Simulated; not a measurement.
How long does CCSD(T) take for C2H16N4O4Ti2?

C2H16N4O4Ti2 has 28 atoms, and is taken here as neutral and with spin multiplicity 1. A run at the CCSD(T)/def2-SVP level (262 basis functions) finished in 17 s, on one NVIDIA H100 GPU and 4 threads of an AMD EPYC 7R13 (Zen 3). Every run below took under a minute.

Neighbour distances include: Ti–Ti 3.16 Å, Ti–O 1.80 to 2.06 Å, Ti–N 1.86 to 2.33 Å, C–N 1.44 to 1.45 Å. The geometry comes from a search for a transition state. Single points, run with an electronic-structure code. Hardware for each run: one NVIDIA H100 GPU and 4 threads of an AMD EPYC 7R13 (Zen 3).

Method     Basis                     Energy (hartree)  Dipole (D)  Wall time  Notes
LDA        def2-TZVPP                −2296.58472       2.75        3.1 s      also forces
PBE-D4     def2-TZVPP                −2304.23134       2.68        3.0 s      also forces
B97M-V     def2-TZVPP                −2304.76597       2.64        5.4 s      also forces
r²SCAN-D4  def2-TZVPP                −2304.97476       2.76        4.5 s      also forces
B3LYP-D4   def2-TZVPP                −2305.39926       2.81        3.7 s      also forces
PBE0-D4    def2-TZVPP                −2304.24486       2.82        4.0 s      also forces
ωB97M-V    def2-TZVPP                −2304.95346       2.77        7.2 s      also forces
B2PLYP     def2-TZVPP                −2304.54555       –           7.1 s
MP2        def2-TZVPP                −2302.77985       –           3.6 s
CCSD(T)    def2-SVP (262 functions)  −2301.26634       –           17 s

No ratio to PBE-D4/def2-TZVPP is drawn for the higher levels, because of different settings or a GPU on a shared host.

Each time is the wall time of a single run on a host shared with other jobs, which makes it rough. Other jobs may have used the GPU too. The times of the program are those of a development build of December 2026. Unless noted, its times include a search for a lower state from other starts. Results belong to these settings; their convergence is not shown here.
